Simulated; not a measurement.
# CH6GeO2: results and run times by method

CH6GeO2 (SMILES OC[O][GeH3]) has 10 atoms, and is taken here as neutral and with spin multiplicity 1. A run at the CCSD(T)/def2-TZVPP level (225 basis functions) took 97 s, on 4 threads of an AMD EPYC 7B13 (Zen 3). Every run below took under five minutes.

Neighbour distances include: Ge–O 1.78 Å, C–O 1.38 to 1.40 Å, Ge–H 1.53 to 1.54 Å, O–H 0.96 Å. Single points, run with an electronic-structure code. Hardware for each run: 4 threads of an AMD EPYC 7B13 (Zen 3).

| Method | Basis | Energy (hartree) | Correlation energy (hartree) | HOMO–LUMO gap (eV) | Dipole (D) | Wall time | Notes |
| --- | --- | --- | --- | --- | --- | --- | --- |
| LDA | def2-TZVPP (225 functions) | −2264.61475 | – | 5.40 | – | 1.1 s |  |
| BLYP-D4 | def2-TZVPP (225 functions) | −2269.26171 | – | 5.62 | – | 1.7 s |  |
| B97M-V | def2-TZVPP (225 functions) | −2268.81263 | – | 6.26 | – | 6.0 s |  |
| r²SCAN-D4 | def2-TZVPP (225 functions) | −2269.13806 | – | 6.28 | 1.96 | 3.2 s | also forces |
| HSE06-D4 | def2-TZVPP (225 functions) | −2268.76742 | – | 7.23 | – | 2.7 s |  |
| PBE0-D4 | def2-TZVPP (225 functions) | −2268.77661 | – | 8.01 | – | 2.3 s |  |
| r²SCAN0-D4 | def2-TZVPP (225 functions) | −2269.09230 | – | 8.46 | – | 3.7 s |  |
| B2PLYP | def2-TZVPP (225 functions) | −2268.74072 | – | – | – | 3.9 s | 12 frozen orbitals |
| MP2 | def2-QZVPP (440 functions) | −2267.81500 | −1.22628 | – | – | 16 s | 12 frozen orbitals |
| RPA@PBE | def2-TZVPP (225 functions) | −2267.91642 | −1.44704 | – | – | 3.6 s | 12 frozen orbitals |
| CCSD(T) | def2-TZVPP (225 functions) | −2267.50767 | −0.97070 | – | – | 97 s | 12 frozen orbitals |

At the same numerical settings on the same kind of machine, B2PLYP/def2-TZVPP took about 3.7 times as long as LDA/def2-TZVPP, RPA@PBE/def2-TZVPP about 3.4 times and CCSD(T)/def2-TZVPP about 92 times. No ratio to LDA/def2-TZVPP is drawn for r²SCAN-D4/def2-TZVPP or MP2/def2-QZVPP, since the runs differ in settings.

The CCSD(T)/def2-TZVPP run was launched with `dft run in.yaml --threads 4 --pin off --events-out ev --progress --plain --max-ram 10444MiB`.

Each time is the wall time of a single run on a shared host, where other jobs can slow it. The times of the program are those of a development build of December 2026. Unless noted, its times include a search for a lower state from other starts. The results hold for the settings shown, and need not be converged.
